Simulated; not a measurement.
# How long does CCSD(T) take for C13H17FOTi?

C13H17FOTi has 33 atoms, and is taken here as neutral and with spin multiplicity 1. A run at the CCSD(T)/def2-TZVPP level (767 basis functions) took 21 min, on one NVIDIA H100 GPU and 11 threads of an AMD EPYC 7R13 (Zen 3).

Neighbour distances include: Ti–F 1.83 Å, Ti–O 1.85 Å, Ti–C 2.37 to 2.91 Å, C–O 1.39 Å. Single points, run with an electronic-structure code. Each one ran with one NVIDIA H100 GPU and 11 threads of an AMD EPYC 7R13 (Zen 3).

| Method | Basis | Energy (hartree) | Correlation energy (hartree) | HOMO–LUMO gap (eV) | Dipole (D) | Wall time | Notes |
| --- | --- | --- | --- | --- | --- | --- | --- |
| BLYP-D4 | def2-TZVPP (767 functions) | −1530.40050 | – | 2.71 | – | 4.2 s |  |
| revPBE-D4 | def2-TZVPP (767 functions) | −1530.37419 | – | 2.77 | – | 3.7 s |  |
| B97M-V | def2-TZVPP (767 functions) | −1530.34849 | – | 3.08 | – | 6.0 s |  |
| r²SCAN-D4 | def2-TZVPP (767 functions) | −1530.19404 | – | 3.02 | 1.55 | 5.5 s | also forces |
| HSE06-D4 | def2-TZVPP (767 functions) | −1529.56202 | – | 4.05 | – | 4.8 s |  |
| PBE0-D4 | def2-TZVPP (767 functions) | −1529.60998 | – | 4.81 | – | 3.5 s |  |
| ωB97X-V | def2-TZVPP (767 functions) | −1530.24483 | – | 9.10 | – | 5.5 s |  |
| PBE-QIDH | def2-TZVPP (767 functions) | −1529.38211 | – | – | – | 6.5 s | 20 frozen orbitals |
| MP2 | def2-QZVPP (1458 functions) | −1528.62558 | −3.35047 | – | – | 28 s | 20 frozen orbitals |
| RPA@PBE | def2-TZVPP (767 functions) | −1529.91013 | −4.88752 | – | – | 8.0 s | 20 frozen orbitals |
| CCSD(T) | def2-TZVPP (767 functions) | −1528.56148 | −3.32946 | – | – | 21 min | 20 frozen orbitals |

No ratio to BLYP-D4/def2-TZVPP is drawn for the higher levels, because of different settings or a GPU on a shared host.

The CCSD(T)/def2-TZVPP run was launched with `dft run in.yaml --threads 11 --pin off --events-out ev --progress --plain --max-ram 174080MiB --backend cuda --devices 0, --max-vram 75GiB`.

Each time is the wall time of a single run on a host shared with other jobs, which makes it rough. The times of the program are those of a development build of December 2026. Unless noted, its times include a search for a lower state from other starts. Results belong to these settings; their convergence is not shown here.
